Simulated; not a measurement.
# Timings for C7H7NO: r²SCAN, CCSD(T) and more

C7H7NO (SMILES C#CC=CC(C)=NC=O) has 16 atoms, and is taken here as neutral and with spin multiplicity 1. A run at the CCSD(T)/def2-SVP level (161 basis functions) took 3.9 min, on 2 threads of an Arm Neoverse N1. Every run below took under five minutes.

Neighbour distances: C–O 1.21 Å, C–N 1.28 to 1.38 Å, C–C 1.22 to 1.50 Å, C–H 1.07 to 1.12 Å. Single points, run with an electronic-structure code. Hardware for each run: 2 threads of an Arm Neoverse N1.
- MP2 (def2-TZVPP, 377 functions; 9 frozen orbitals): 47 s; energy −400.03407 hartree, correlation energy −1.52904 hartree
- CCSD(T) (def2-SVP, 161 functions; 9 frozen orbitals): 3.9 min; energy −399.41339 hartree, correlation energy −1.36111 hartree

No cost ratio is given, since the runs differ in settings.

Another geometry was used too. Neighbour distances: C–O 1.20 Å, C–N 1.27 to 1.34 Å, C–C 1.20 to 1.50 Å, C–H 1.05 to 1.11 Å. Single point, run with an electronic-structure code. Settings: def2-SVP (161 functions); no search from other starts. r²SCAN-D4 took 6.6 s on 2 threads of an Arm Neoverse N1. Result: energy −400.29837 hartree, HOMO–LUMO gap 2.66 eV.

The CCSD(T)/def2-SVP run was launched with `dft run input.yaml --threads 2 --pin off --max-ram 5220MiB --events-out events.jsonl --progress --plain --runs-dir runs`.

Times are wall-clock times, each measured once on a host shared with other jobs, which makes it rough. The program was a development build of December 2026, and later builds may differ in speed. Unless noted, its times include a search for a lower state from other starts. The results hold for the settings shown, and need not be converged.
